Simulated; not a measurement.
# SiHSeOCl: results and run times by method

SiHSeOCl (SMILES O=[SiH][Se]Cl) has 5 atoms, and is taken here as neutral and with spin multiplicity 1. A run at the r²SCAN-D4/def2-SVP level (87 basis functions) finished in 1.6 s, on 2 threads of an Arm Neoverse V1. Every run below took under ten seconds.

Neighbour distances: Se–Cl 2.15 Å, Si–Se 2.28 Å, Si–O 1.50 Å, Si–H 1.45 Å. Single points, computed with an electronic-structure code. Each one ran with 2 threads of an Arm Neoverse V1.

| Method | Basis | Energy (hartree) | Wall time | Notes |
| --- | --- | --- | --- | --- |
| r²SCAN-D4 | def2-SVP (87 functions) | −3226.40491 | 1.6 s | no search from other starts |
| HF | STO-3G (42 functions) | −3188.12713 | 0.22 s |  |

No cost ratio is given, since the runs differ in settings.

The r²SCAN-D4/def2-SVP run was launched with `dft run input.yaml --threads 2 --pin off --max-ram 4350MiB --events-out events.jsonl --progress --plain --runs-dir runs`.

Each time is the wall time of a single run on a host shared with other jobs, which makes it rough. The times of the program are those of a development build of December 2026. Unless noted, its times include a search for a lower state from other starts. The results hold for the settings shown, and need not be converged.
